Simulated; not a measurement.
CH2In2O at 2 levels of theory: results, times and hardware

CH2In2O has 6 atoms, and is taken here as neutral and with spin multiplicity 1. A run at the r²SCAN-D4/def2-SVP level (90 basis functions) finished in 1.4 s, on 1 thread of an Intel Xeon 6975P-C (Granite Rapids). Every run below took under ten seconds.

Neighbour distances: In–O 2.15 to 2.23 Å, In–C 2.34 to 2.67 Å, C–O 1.50 Å, C–H 1.11 Å. Single points, run with an electronic-structure code. Hardware for each run: 1 thread of an Intel Xeon 6975P-C (Granite Rapids).

Method     Basis                    Energy (hartree)  HOMO–LUMO gap (eV)  Wall time  Notes
r²SCAN-D4  def2-SVP (90 functions)  −494.79976        2.52                1.4 s      no search from other starts; core potential
HF         STO-3G (66 functions)    −11478.09277      –                   1.1 s

No cost ratio is given, since the runs differ in settings.

The r²SCAN-D4/def2-SVP run was launched with:
    dft run input.yaml --threads 1 --pin off --max-ram 2610MiB --events-out events.jsonl --progress --plain --runs-dir runs

Each time is the wall time of a single run on a host shared with other jobs, which makes it rough. The program was a development build of December 2026, and later builds may differ in speed. Unless noted, its times include a search for a lower state from other starts. Results belong to these settings; their convergence is not shown here.
